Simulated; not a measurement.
# What PBE and CCSDT(Q) cost for SiP2H

SiP2H has 4 atoms, and is taken here as neutral and with spin multiplicity 2. A run at the CCSDT(Q)/cc-pVDZ level (59 basis functions) took 2.6 min, on 1 thread of an Arm Neoverse V1. Every run below took under five minutes.

Neighbour distances: P–P 2.06 Å, Si–P 2.19 Å, P–H 1.43 Å. Single points, computed with an electronic-structure code. Hardware for each run: 1 thread of an Arm Neoverse V1.

| Method | Basis | Energy (hartree) | Correlation energy (hartree) | Wall time | Notes |
| --- | --- | --- | --- | --- | --- |
| PBE | cc-pVDZ (59 functions) | −972.26857 | – | 11 s | unrestricted |
| r²SCAN | cc-pVDZ (59 functions) | −972.64600 | – | 31 s | unrestricted |
| HF | cc-pVDZ (59 functions) | −970.93296 | – | 6.0 s | unrestricted |
| B3LYP | cc-pVDZ (59 functions) | −972.77769 | – | 4.3 s | unrestricted |
| PBE0 | cc-pVDZ (59 functions) | −972.34582 | – | 4.9 s | unrestricted |
| ωB97M-V | cc-pVDZ (59 functions) | −972.66275 | – | 20 s | unrestricted |
| B2PLYP | cc-pVDZ (59 functions) | −972.33198 | – | 6.5 s | 15 frozen orbitals; unrestricted |
| MP2 | 6-31G* (59 functions) | −971.11549 | −0.24182 | 4.9 s | 15 frozen orbitals; unrestricted |
| RPA@PBE | cc-pVDZ (59 functions) | −971.42271 | −0.53440 | 16 s | 15 frozen orbitals; unrestricted |
| SC-NEVPT2(3,3) | STO-3G (28 functions) | −959.99911 | – | 2.1 s | frozen core; restricted open-shell |
| CCSD(T) | cc-pVDZ (59 functions) | −971.27343 | −0.34047 | 37 s | 15 frozen orbitals; unrestricted |
| CCSDT(Q) | cc-pVDZ (59 functions) | −971.27842 | −0.34545 | 2.6 min | 15 frozen orbitals; unrestricted |

No ratio to PBE/cc-pVDZ is drawn for the higher levels, because of different settings or searches for a lower state. ⟨S²⟩ of the unrestricted determinant reaches 1.26, against 0.75 for a pure spin state. CCSDT(Q)/cc-pVDZ lies 4.99 millihartree below CCSD(T)/cc-pVDZ. The T1 diagnostic reaches 0.070, so coupled cluster is less dependable here than usual.

The CCSDT(Q)/cc-pVDZ run was launched with `dft run in.yaml --threads 1 --pin off --events-out ev --progress --plain --max-ram 2393MiB`.

Each time is the wall time of a single run on a host shared with other jobs, which makes it rough. The program was a development build of December 2026, and later builds may differ in speed. Unless noted, its times include a search for a lower state from other starts. The results hold for the settings shown, and need not be converged.
